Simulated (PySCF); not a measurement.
# C4H7BO at 2 levels of theory: results, times and hardware

C4H7BO (SMILES COBC1=CC1) has 13 atoms, and is taken here as neutral and with spin multiplicity 1. An NMR calculation at the CAM-B3LYP/pcSseg-1 level (137 basis functions) finished in 23 s in PySCF, on 1 thread of an Arm Neoverse N1. Every run below took under a minute.

Neighbour distances include: C–O 1.40 Å, B–O 1.33 Å, C–C 1.31 to 1.52 Å, B–C 1.53 Å. NMR calculation, computed with PySCF 2.14.0 (with in-house routines). Settings: pcSseg-1 (137 functions); density fitting; continuum solvent, dichloromethane. CAM-B3LYP took 23 s on 1 thread of an Arm Neoverse N1. Result: mean C shielding 98.9 ppm, mean H shielding 27.55 ppm, HOMO–LUMO gap 8.34 eV.

Another geometry was used too. Neighbour distances include: C–O 1.41 Å, B–O 1.35 Å, C–C 1.31 to 1.51 Å, B–C 1.53 Å. Single point, computed with PySCF 2.14.0 (with in-house routines). Settings: def2-SVP (119 functions); density fitting. BP86 took 15 s on 1 thread of an Arm Neoverse N1. Result: energy −256.46109 hartree, HOMO–LUMO gap 3.79 eV, dipole 1.22 D.

Each time is the wall time of a single run on a host shared with other jobs, which makes it rough. The results hold for the settings shown, and need not be converged.
